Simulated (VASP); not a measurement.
# Mo3C: results and run times by method

The system is a crystal of composition Mo3C. A run at the r²SCAN level (8 atoms, 7×7×7 k mesh) needed 7.5 min in VASP, with 1 MPI rank on an Intel Xeon. Every run below took under ten minutes.

Cell: 8 atoms, space group Pm-3n, edges of 4.719 Å, angles of 90°, 13.14 Å³ per atom. Single points, computed with VASP 6.6.1. Settings: plane waves to 600 eV with PAW (C, Mo_sv); an 8×8×8 k mesh.

| Method | Gap (eV) | Pressure (GPa) | Wall time | Hardware | Notes |
| --- | --- | --- | --- | --- | --- |
| PBE | none | 0.7 | 3.0 min | 1 MPI rank, AMD EPYC (Zen 5) | no spin polarisation |
| RPBE | none | 4.2 | 6.9 min | 1 MPI rank, AMD EPYC 7R13 (Zen 3) | spin-polarised; also populations |

No ratio is drawn from the two times, since the runs differ in hardware and settings. A busy host probably lengthened the run of RPBE.

Another cell: 8 atoms, space group Pm-3n, edges of 4.779 Å, angles of 90°, 13.64 Å³ per atom. Single point with fields on a grid, run with VASP 6.6.1. Settings: plane waves to 660 eV with PAW (C, Mo_sv); a 7×7×7 k mesh; no spin polarisation. r²SCAN took 7.5 min with 1 MPI rank on an Intel Xeon. Result: no gap, pressure −11.5 GPa.

The time of r²SCAN includes a first step with PBE, which took 2.7 min.

Each step of the r²SCAN run was launched with `mpirun -np 1 vasp_std > vasp.out`.

Times are wall-clock times, each measured once on a shared host, where other jobs can slow it. The results hold for the settings shown, and need not be converged.
